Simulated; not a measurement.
# What PBE and CCSD(T) cost for WH2O2Cl3F

WH2O2Cl3F (SMILES [OH][W]([OH])([F])([Cl])([Cl])[Cl]) has 9 atoms, and is taken here as neutral and with spin multiplicity 1. A run at the CCSD(T)/def2-TZVPP level (303 basis functions) needed 14 s, on one NVIDIA H100 GPU and 2 threads of an AMD EPYC 7R13 (Zen 3). Every run below took under a minute.

Neighbour distances: W–Cl 2.30 to 2.33 Å, W–F 1.87 Å, W–O 1.84 to 1.87 Å, O–H 0.96 Å. Single points, run with an electronic-structure code. Settings: core potential. Each run used one NVIDIA H100 GPU and 2 threads of an AMD EPYC 7R13 (Zen 3).

| Method | Basis | Energy (hartree) | Correlation energy (hartree) | HOMO–LUMO gap (eV) | Dipole (D) | Wall time | Notes |
| --- | --- | --- | --- | --- | --- | --- | --- |
| PBE-D4 | def2-TZVPP (303 functions) | −1698.87153 | – | 2.55 | 2.80 | 3.6 s | also forces |
| r²SCAN-D4 | def2-TZVPP (303 functions) | −1699.46958 | – | 2.83 | 2.88 | 3.9 s | also forces |
| B3LYP-D4 | def2-TZVPP (303 functions) | −1699.69065 | – | 3.98 | 2.83 | 4.0 s | also forces |
| PBE0-D4 | def2-TZVPP (303 functions) | −1698.89628 | – | 4.42 | – | 3.5 s |  |
| ωB97X-V | def2-TZVPP (303 functions) | −1699.26763 | – | 8.70 | – | 5.5 s |  |
| B2PLYP | def2-TZVPP (303 functions) | −1698.95594 | – | – | – | 3.3 s | 18 frozen orbitals |
| MP2 | def2-QZVPP (522 functions) | −1697.62837 | −2.01211 | – | – | 7.0 s | 18 frozen orbitals |
| CCSD(T) | def2-TZVPP (303 functions) | −1697.47826 | −1.91334 | – | – | 14 s | 18 frozen orbitals |

No ratio to PBE-D4/def2-TZVPP is drawn for the higher levels, because of different settings or a GPU on a shared host.

Another geometry was used too. Neighbour distances: W–Cl 2.27 to 2.32 Å, W–F 1.90 Å, W–O 1.85 Å, O–H 0.96 Å. Single points, run with an electronic-structure code. Settings: def2-TZVPP (303 functions); core potential. Each run used 4 threads of an Arm Neoverse V2.

| Method | Energy (hartree) | Correlation energy (hartree) | HOMO–LUMO gap (eV) | Wall time | Notes |
| --- | --- | --- | --- | --- | --- |
| revPBE-D4 | −1699.38583 | – | 2.62 | 5.5 s |  |
| RPA@PBE | −1698.17722 | −2.74789 | – | 23 s | 18 frozen orbitals |

With matching settings and hardware, RPA@PBE took about 4.1 times as long as revPBE-D4.

The CCSD(T)/def2-TZVPP run was launched with `dft run in.yaml --threads 2 --pin off --events-out ev --progress --plain --max-ram 31744MiB --backend cuda --devices 0, --max-vram 18GiB`.

Each time is the wall time of a single run on a shared host, where other jobs can slow it. Other jobs may have used the GPU too. The program was a development build of December 2026, and later builds may differ in speed. Unless noted, its times include a search for a lower state from other starts. The results hold for the settings shown, and need not be converged.
